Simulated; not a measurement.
# How long does r²SCAN take for C2H6BCu?

C2H6BCu has 10 atoms, and is taken here as neutral and with spin multiplicity 1. A run at the r²SCAN-D4/def2-SVP level (103 basis functions) needed 1.3 s, on 2 threads of an Intel Xeon Platinum 8375C (Ice Lake). Every run below took under ten seconds.

Neighbour distances include: Cu–C 1.94 Å, Cu–B 2.14 Å, B–C 1.35 Å, C–H 1.07 to 1.08 Å. No bond of normal length joins CH2BCu and CH4, which come within 2.79 Å. Single points, run with an electronic-structure code. Each one ran with 2 threads of an Intel Xeon Platinum 8375C (Ice Lake).
- r²SCAN-D4 (def2-SVP, 103 functions; no search from other starts): 1.3 s; energy −1744.71381 hartree
- HF (STO-3G, 39 functions): 1.3 s; energy −1722.88005 hartree

No ratio is drawn from the two times, since the runs differ in settings.

The r²SCAN-D4/def2-SVP run was launched with `dft run input.yaml --threads 2 --pin off --max-ram 4350MiB --events-out events.jsonl --progress --plain --runs-dir runs`.

Times are wall-clock times, each measured once on a host shared with other jobs, which makes it rough. The times of the program are those of a development build of December 2026. Unless noted, its times include a search for a lower state from other starts. The results hold for the settings shown, and need not be converged.
